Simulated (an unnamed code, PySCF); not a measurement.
C4H7NO at 9 levels of theory: results, times and hardware

C4H7NO (SMILES C=C(C)C(N)=O) has 13 atoms, and is taken here as neutral and with spin multiplicity 3, which need not be its ground state. A run at the B2PLYP/6-31G* level (98 basis functions) finished in 50 s in PySCF, on 1 thread of an Intel Xeon 6975P-C (Granite Rapids).

Neighbour distances include: C–O 1.21 Å, C–N 1.36 Å, C–C 1.33 to 1.50 Å, N–H 1.00 to 1.01 Å. Single points, run with PySCF 2.14.0. Settings: unrestricted.

Method     Basis                  Energy (hartree)  Dipole (D)  Wall time  Hardware                                       Notes
PBE        6-31G* (98 functions)  −286.09538        2.66        1.9 min    1 thread, Arm Neoverse V1
M06-L      6-31G* (98 functions)  −286.41628        3.33        3.5 min    1 thread, Arm Neoverse V1
r²SCAN     6-31G* (98 functions)  −286.29092        3.38        3.5 min    1 thread, Arm Neoverse V1
HF         3-21G (68 functions)   −283.14316        3.80        1.0 s      1 thread, Intel Xeon 6975P-C (Granite Rapids)
B3LYP      6-31G* (98 functions)  −286.44748        3.44        97 s       1 thread, Arm Neoverse V1
CAM-B3LYP  6-31G* (98 functions)  −286.30299        3.63        2.3 min    1 thread, Arm Neoverse V1
PBE0       6-31G* (98 functions)  −286.12039        3.58        99 s       1 thread, Arm Neoverse V1
B2PLYP     6-31G* (98 functions)  −286.13013        –           50 s       1 thread, Intel Xeon 6975P-C (Granite Rapids)  6 frozen orbitals

On like hardware and at like settings, r²SCAN/6-31G* took about 1.9 times as long as PBE/6-31G*, and PBE0/6-31G* about 0.89 times. A ratio under one can come from fewer iterations or a quieter host. No ratio to PBE/6-31G* is drawn for B2PLYP/6-31G*, since the runs differ in hardware.

Another geometry was used too. Neighbour distances include: C–O 1.28 Å, C–N 1.43 Å, C–C 1.40 to 1.57 Å, N–H 1.05 to 1.06 Å. The geometry need not be a minimum. Single point, computed with the unnamed code. Settings: STO-3G (37 functions); restricted open-shell; RPA@HF (6 frozen orbitals). Result: energy −281.46685 hartree, correlation energy −0.36104 hartree.

The B2PLYP/6-31G* run was launched with:
    OMP_NUM_THREADS=1 python input.py

Each time is the wall time of a single run on a shared host, where other jobs can slow it. The results hold for the settings shown, and need not be converged.
